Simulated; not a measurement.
# How long does CCSD(T) take for CH9N3Si?

CH9N3Si (SMILES NC(N)(N)[SiH3]) has 14 atoms, and is taken here as neutral and with spin multiplicity 1. A run at the CCSD(T)/def2-TZVPP level (292 basis functions) needed 3.3 min, on 4 threads of an Intel Xeon Platinum 8259CL (Cascade Lake). Every run below took under five minutes.

Neighbour distances: Si–C 1.92 Å, C–N 1.44 to 1.47 Å, Si–H 1.49 Å, N–H 1.01 to 1.02 Å. Single points, run with an electronic-structure code. Each one ran with 4 threads of an Intel Xeon Platinum 8259CL (Cascade Lake).

| Method | Basis | Energy (hartree) | Correlation energy (hartree) | HOMO–LUMO gap (eV) | Dipole (D) | Wall time | Notes |
| --- | --- | --- | --- | --- | --- | --- | --- |
| PBE-D4 | def2-TZVPP (292 functions) | −496.94968 | – | 4.63 | 1.11 | 3.4 s | also forces |
| r²SCAN-D4 | def2-TZVPP (292 functions) | −497.20496 | – | 5.34 | 1.18 | 6.5 s | also forces |
| B3LYP-D4 | def2-TZVPP (292 functions) | −497.39232 | – | 6.27 | 1.27 | 7.0 s | also forces |
| PBE0-D4 | def2-TZVPP (292 functions) | −496.99369 | – | 6.73 | – | 5.5 s |  |
| ωB97X-V | def2-TZVPP (292 functions) | −497.23972 | – | 11.00 | – | 10 s |  |
| B2PLYP | def2-TZVPP (292 functions) | −497.05418 | – | – | – | 7.5 s | 9 frozen orbitals |
| MP2 | def2-QZVPP (568 functions) | −496.49580 | −1.01740 | – | – | 39 s | 9 frozen orbitals |
| CCSD(T) | def2-TZVPP (292 functions) | −496.49601 | −1.03684 | – | – | 3.3 min | 9 frozen orbitals |

With matching settings and hardware, r²SCAN-D4/def2-TZVPP took about 1.9 times as long as PBE-D4/def2-TZVPP, and B3LYP-D4/def2-TZVPP about 2.1 times. No ratio to PBE-D4/def2-TZVPP is drawn for the other higher levels, since the runs differ in settings.

The CCSD(T)/def2-TZVPP run was launched with `dft run in.yaml --threads 4 --pin off --events-out ev --progress --plain --max-ram 10444MiB`.

Times are wall-clock times, each measured once on a host shared with other jobs, which makes it rough. The times of the program are those of a development build of December 2026. Unless noted, its times include a search for a lower state from other starts. The results hold for the settings shown, and need not be converged.
